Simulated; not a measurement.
# Timings for C4H9BF2: LDA, CCSD(T) and more

C4H9BF2 (SMILES CC(C)CB(F)F) has 16 atoms, and is taken here as neutral and with spin multiplicity 1. A run at the CCSD(T)/def2-SVP level (143 basis functions) needed 19 s, on 8 threads of an Arm Neoverse V1. Every run below took under a minute.

Neighbour distances: B–F 1.32 Å, C–C 1.52 to 1.53 Å, B–C 1.56 Å, C–H 1.09 to 1.10 Å. Single points, run with an electronic-structure code. Each one ran with 8 threads of an Arm Neoverse V1.

| Method | Basis | Energy (hartree) | Correlation energy (hartree) | HOMO–LUMO gap (eV) | Dipole (D) | Wall time | Notes |
| --- | --- | --- | --- | --- | --- | --- | --- |
| LDA | def2-TZVPP (343 functions) | −379.63143 | – | 6.82 | – | 1.6 s |  |
| BLYP-D4 | def2-TZVPP (343 functions) | −382.57676 | – | 7.08 | – | 2.4 s |  |
| B97M-V | def2-TZVPP (343 functions) | −382.62735 | – | 7.91 | – | 10 s |  |
| r²SCAN-D4 | def2-TZVPP (343 functions) | −382.48418 | – | 7.79 | 1.67 | 5.5 s | also forces |
| HSE06-D4 | def2-TZVPP (343 functions) | −382.24584 | – | 8.76 | – | 3.7 s |  |
| LC-ωPBE | def2-TZVPP (343 functions) | −382.45556 | – | 14.63 | – | 3.1 s |  |
| PBE0-D4 | def2-TZVPP (343 functions) | −382.26643 | – | 9.55 | – | 3.4 s |  |
| PBE-QIDH | def2-TZVPP (343 functions) | −382.21401 | – | – | – | 7.5 s | 7 frozen orbitals |
| MP2 | def2-TZVPP (343 functions) | −381.87056 | −1.29208 | – | – | 4.9 s | 7 frozen orbitals |
| RPA@PBE | def2-TZVPP (343 functions) | −382.58087 | −2.07398 | – | – | 7.5 s | 7 frozen orbitals |
| CCSD(T) | def2-SVP (143 functions) | −381.24450 | −1.11363 | – | – | 19 s | 7 frozen orbitals |

At the same numerical settings on the same kind of machine, PBE-QIDH/def2-TZVPP took about 4.9 times as long as LDA/def2-TZVPP, MP2/def2-TZVPP about 3.1 times and RPA@PBE/def2-TZVPP about 4.8 times. No ratio to LDA/def2-TZVPP is drawn for r²SCAN-D4/def2-TZVPP or CCSD(T)/def2-SVP, since the runs differ in settings.

The CCSD(T)/def2-SVP run was launched with `dft run in.yaml --threads 8 --pin off --events-out ev --progress --plain --max-ram 18278MiB`.

Times are wall-clock times, each measured once on a shared host, where other jobs can slow it. The program was a development build of December 2026, and later builds may differ in speed. Unless noted, its times include a search for a lower state from other starts. Results belong to these settings; their convergence is not shown here.
